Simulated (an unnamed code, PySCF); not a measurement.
# C6H7F3 at 3 levels of theory: results, times and hardware

C6H7F3 (SMILES C=C1CC1CC(F)(F)F) has 16 atoms, and is taken here as neutral and with spin multiplicity 1. An NMR calculation at the LC-ωPBE/pcSseg-1 level (188 basis functions) finished in PySCF, on 1 thread of an Arm Neoverse V1.

Neighbour distances: C–F 1.34 Å, C–C 1.31 to 1.52 Å, C–H 1.08 to 1.09 Å. Single points, run with the unnamed code. Hardware for each run: 4 threads of an Arm Neoverse V2.

| Method | Basis | Energy (hartree) | Wall time | Notes |
| --- | --- | --- | --- | --- |
| r²SCAN-D4 | def2-SVP (161 functions) | −531.66916 | 1.9 s | no search from other starts |
| HF | STO-3G (52 functions) | −522.55279 | 0.20 s |  |

No cost ratio is given, since the runs differ in settings.

Neighbour distances: C–F 1.34 Å, C–C 1.31 to 1.52 Å, C–H 1.08 to 1.09 Å. NMR calculation, run with PySCF 2.14.0 (with in-house routines). Settings: pcSseg-1 (188 functions); density fitting. Result: mean C shielding 114.4 ppm, mean H shielding 28.95 ppm, HOMO–LUMO gap 12.82 eV.

The r²SCAN-D4/def2-SVP run was launched with `dft run input.yaml --threads 4 --pin off --max-ram 7830MiB --events-out events.jsonl --progress --plain --runs-dir runs`.

Each time is the wall time of a single run on a shared host, where other jobs can slow it. The unnamed code was a development build of December 2026, and later builds may differ in speed. Unless noted, its times include a search for a lower state from other starts. Results belong to these settings; their convergence is not shown here.
